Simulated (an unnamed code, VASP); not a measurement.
# The cost of calculations on Au2Cd

The system is a crystal of composition Au2Cd. A relaxation of cell and atoms at the r²SCAN level (3 atoms, 12×12×12 k mesh) took 4.5 min in the unnamed code, on 1 thread of an Arm Neoverse V2.

Starting cell: 3 atoms, space group P6/mmm, edges of 4.342, 4.342 and 3.771 Å, angles of 90°, 90° and 120°, 20.53 Å³ per atom. Relaxation of cell and atoms, run with the unnamed code. Settings: plane waves to 500 eV with PAW; a 12×12×12 k mesh; no spin polarisation. r²SCAN took 4.5 min on 1 thread of an Arm Neoverse V2. Result: relaxed volume 18.71 Å³/atom, no gap.

Starting cell: 3 atoms, space group P6/mmm, edges of 4.294, 4.294 and 3.688 Å, angles of 90°, 90° and 120°, 19.63 Å³ per atom. Relaxation of cell and atoms, run with VASP 6.6.1. Settings: plane waves to 500 eV with PAW (Au, Cd); a 6×6×6 k mesh; no spin polarisation; PBEsol. Result: relaxed volume 18.28 Å³/atom, no gap.

A busy host probably lengthened the run of PBEsol.

The r²SCAN run was launched with `dft run input.yaml --threads 1 --pin off --max-ram 2560MiB --backend cpu --events-out ev --progress --plain --runs-dir out`.

Times are wall-clock times, each measured once on a shared host, where other jobs can slow it. The unnamed code was a development build of December 2026, and later builds may differ in speed. Results belong to these settings; their convergence is not shown here.
